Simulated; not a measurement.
How long does B3LYP take for C4H12N2?

C4H12N2 (SMILES CCN(C)CN) has 18 atoms, and is taken here as neutral and with spin multiplicity 1. A geometry optimisation at the B3LYP-D4/6-31G* level (114 basis functions) took 27 s, on 2 threads of an Intel Xeon Platinum 8488C (Sapphire Rapids). Every run below took under a minute.

Neighbour distances at the start: C–N 1.42 to 1.47 Å, C–C 1.51 Å, N–H 1.03 Å, C–H 1.01 to 1.17 Å. Geometry optimisations, computed with an electronic-structure code.

Method    Basis                   Energy (hartree)  Dipole (D)  Wall time  Hardware                                                Notes
PBE-D4    6-31G* (114 functions)  −268.77682        1.32        45 s       2 threads, Arm Neoverse N1
B3LYP-D4  6-31G* (114 functions)  −269.15339        1.32        27 s       2 threads, Intel Xeon Platinum 8488C (Sapphire Rapids)
PBE0      STO-3G (42 functions)   −265.50929        1.64        25 s       1 thread, Arm Neoverse V2                               no search from other starts

No ratio to PBE-D4/6-31G* is drawn for B3LYP-D4/6-31G* or PBE0/STO-3G, since the runs differ in hardware and settings.

Another geometry was used too. Neighbour distances: C–N 1.44 to 1.46 Å, C–C 1.53 Å, N–H 1.01 Å, C–H 1.09 to 1.11 Å. Single point, run with an electronic-structure code. Settings: def2-SVP (144 functions); no search from other starts. r²SCAN-D4 took 6.9 s on 2 threads of an AMD EPYC (Zen 3). Result: energy −268.77020 hartree.

The B3LYP-D4/6-31G* run was launched with:
    dft run input.yaml --threads 2 --pin off --max-ram 3072MiB --backend cpu --events-out ev --progress --plain --runs-dir out

Each time is the wall time of a single run on a host shared with other jobs, which makes it rough. The program was a development build of December 2026, and later builds may differ in speed. Unless noted, its times include a search for a lower state from other starts. The results hold for the settings shown, and need not be converged.
